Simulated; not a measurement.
What PBE and CCSD(T) cost for Li2F2

Li2F2 has 4 atoms, and is taken here with a charge of +1 and with spin multiplicity 2. A run at the CCSD(T)/def2-TZVPP level (100 basis functions) finished in 7.5 s, on 4 threads of an Arm Neoverse V2, building on an earlier run. Every run below took under ten seconds.

Neighbour distances: Li–F 1.84 Å, Li–Li 3.14 Å. Single points, computed with an electronic-structure code. Settings: unrestricted; no search from other starts. Each one ran with 4 threads of an Arm Neoverse V2.

Method        Basis                     Energy (hartree)  Correlation energy (hartree)  Wall time  Notes
BLYP-D4       def2-TZVP (90 functions)  −214.65502        –                             0.55 s     started from an earlier run
revPBE-D4     def2-TZVP (90 functions)  −214.59331        –                             0.55 s     started from an earlier run
r²SCAN-D4     def2-TZVP (90 functions)  −214.57139        –                             1.1 s      started from an earlier run
HF            6-31G (36 functions)      −213.61308        –                             0.10 s
CAM-B3LYP-D4  def2-TZVP (90 functions)  −214.58557        –                             1.2 s      started from an earlier run
LC-ωPBE       def2-TZVP (90 functions)  −214.51122        –                             0.70 s     started from an earlier run
ωB97M-V       def2-TZVP (90 functions)  −214.58632        –                             1.8 s      started from an earlier run
MP2           def2-TZVP (90 functions)  −214.27489        −0.56518                      0.30 s     2 frozen orbitals; started from an earlier run
RPA@PBE       def2-TZVP (90 functions)  −214.59918        −0.92399                      0.70 s     2 frozen orbitals; started from an earlier run

No ratio to BLYP-D4/def2-TZVP is drawn for the higher levels, because of a start from an earlier run.

Another geometry was used too. Neighbour distances: Li–F 1.72 Å, Li–Li 2.24 Å. Single points, computed with an electronic-structure code. Settings: unrestricted; no search from other starts; started from an earlier run. Each run used 4 threads of an Arm Neoverse V2.

Method   Basis                       Energy (hartree)  Correlation energy (hartree)  Wall time  Notes
PBE-D4   def2-TZVP (90 functions)    −214.38021        –                             1.1 s
CCSD(T)  def2-TZVPP (100 functions)  −214.24201        −0.56874                      7.5 s      2 frozen orbitals

No cost ratio is given, since the runs differ in settings. The T1 diagnostic reaches 0.054, so coupled cluster is less dependable here than usual.

The CCSD(T)/def2-TZVPP run was launched with:
    dft run in.yaml --threads 4 --pin off --events-out ev --progress --plain --max-ram 3916MiB

Times are wall-clock times, each measured once on a host shared with other jobs, which makes it rough. The times of the program are those of a development build of December 2026. The results hold for the settings shown, and need not be converged.
